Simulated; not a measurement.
# The cost of calculations on Si2H5O2

Si2H5O2 has 9 atoms, and is taken here as neutral and with spin multiplicity 2. A run at the r²SCAN-D4/def2-SVP level (89 basis functions) took 2.8 s, on 2 threads of an Arm Neoverse V1.

Neighbour distances: Si–O 1.51 to 1.63 Å, Si–H 1.44 to 1.45 Å. No bond of normal length joins Si2H3O2, H and H, which come within 0.78 Å. Single points, computed with an electronic-structure code. Settings: unrestricted. Hardware for each run: 2 threads of an Arm Neoverse V1.

| Method | Basis | Energy (hartree) | Wall time | Notes |
| --- | --- | --- | --- | --- |
| r²SCAN-D4 | def2-SVP (89 functions) | −731.99314 | 2.8 s | no search from other starts |
| HF | STO-3G (33 functions) | −721.65577 | 0.32 s |  |

No cost ratio is given, since the runs differ in settings. ⟨S²⟩ of the unrestricted determinant reaches 1.08, against 0.75 for a pure spin state.

The r²SCAN-D4/def2-SVP run was launched with `dft run input.yaml --threads 2 --pin off --max-ram 4350MiB --events-out events.jsonl --progress --plain --runs-dir runs`.

Times are wall-clock times, each measured once on a shared host, where other jobs can slow it. The program was a development build of December 2026, and later builds may differ in speed. Unless noted, its times include a search for a lower state from other starts. Results belong to these settings; their convergence is not shown here.
